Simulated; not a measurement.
# What PBE and r²SCAN cost for Mg2TeO

The system is a crystal of composition Mg2TeO. A run at the r²SCAN level (4 atoms, 8×8×8 k mesh) took 34 s, on 2 threads of an Arm Neoverse N1. Every run below took under a minute.

Cell: 4 atoms, space group R3m, edges of 7.027 Å, angles of 31.8°, 21.40 Å³ per atom. Single points with forces, stress and bands on a path, run with an electronic-structure code. Settings: an 8×8×8 k mesh; no spin polarisation. Hardware for each run: 2 threads of an Arm Neoverse N1.
- PBE (plane waves to 420 eV with PAW): 15 s; no gap, pressure 1.3 GPa, largest force 0.177 eV/Å
- r²SCAN (plane waves to 500 eV with PAW): 34 s; no gap, pressure 0.0 GPa, largest force 0.001 eV/Å

No cost ratio is given, since the runs differ in settings.

The r²SCAN run was launched with `dft run input.yaml --threads 2 --pin off --max-ram 2764MiB --backend cpu --events-out ev --progress --plain --runs-dir out`.

Times are wall-clock times, each measured once on a shared host, where other jobs can slow it. The program was a development build of December 2026, and later builds may differ in speed. Results belong to these settings; their convergence is not shown here.
